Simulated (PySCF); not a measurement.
# The cost of calculations on C4H10OSi

C4H10OSi (SMILES OC1CCC[SiH2]1) has 16 atoms, and is taken here as neutral and with spin multiplicity 1. A run at the B3LYP/def2-SVP level (138 basis functions) finished in 7.3 s in PySCF, on 1 thread of an Intel Xeon Platinum 8488C (Sapphire Rapids). Every run below took under a minute.

Neighbour distances include: Si–C 1.91 to 1.93 Å, C–O 1.42 Å, C–C 1.53 to 1.54 Å, Si–H 1.46 Å. NMR calculation, computed with PySCF 2.14.0 (with in-house routines). Settings: pcSseg-1 (159 functions); density fitting; continuum solvent, cyclohexane. WP04 took 17 s on 1 thread of an Intel Xeon Platinum 8488C (Sapphire Rapids). Result: mean C shielding 136.2 ppm, mean H shielding 29.99 ppm, HOMO–LUMO gap 7.39 eV.

The geometry is the same as above. Single point, computed with PySCF 2.14.0 (with in-house routines). Settings: def2-SVP (138 functions); density fitting; continuum solvent, cyclohexane. B3LYP took 7.3 s on 1 thread of an Intel Xeon Platinum 8488C (Sapphire Rapids). Result: energy −522.90501 hartree, HOMO–LUMO gap 7.39 eV, dipole 1.94 D.

Times are wall-clock times, each measured once on a shared host, where other jobs can slow it. Results belong to these settings; their convergence is not shown here.
